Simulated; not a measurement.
# How long does HSE06 take for YInN2?

The system is a crystal of composition YInN2. A run at the HSE06 level (4 atoms, 6×6×4 k mesh) needed 2.2 min, on 4 threads of an Arm Neoverse N1. Every run below took under five minutes.

Cell: 4 atoms, space group P3m1, edges of 3.725, 3.725 and 5.589 Å, angles of 90°, 90° and 120°, 16.79 Å³ per atom. Single points, run with an electronic-structure code. Settings: a 6×6×4 k mesh; no spin polarisation.
- PBE (plane waves to 420 eV with PAW; also bands on a path and Wannier functions): 6.3 s on 4 threads of an Arm Neoverse V1; gap 0.58 eV
- r²SCAN (plane waves to 500 eV with PAW; also forces and stress): 2.7 s on 4 threads of an Arm Neoverse V1; gap 0.90 eV, pressure 0.0 GPa, largest force 0.004 eV/Å
- HSE06 (plane waves to 420 eV with PAW; also forces, stress and bands on a path): 2.2 min on 4 threads of an Arm Neoverse N1; gap 1.56 eV, pressure −1.1 GPa, largest force 0.055 eV/Å

No ratio to PBE is drawn for r²SCAN or HSE06, since the runs differ in hardware or settings. The gap is 0.98 eV wider with HSE06 than with PBE.

The HSE06 run was launched with `dft run input.yaml --threads 4 --pin off --max-ram 3686MiB --backend cpu --events-out ev --progress --plain --runs-dir out`.

Times are wall-clock times, each measured once on a shared host, where other jobs can slow it. The program was a development build of December 2026, and later builds may differ in speed. Gaps are read on the k mesh, which can miss the band edges. Results belong to these settings; their convergence is not shown here.
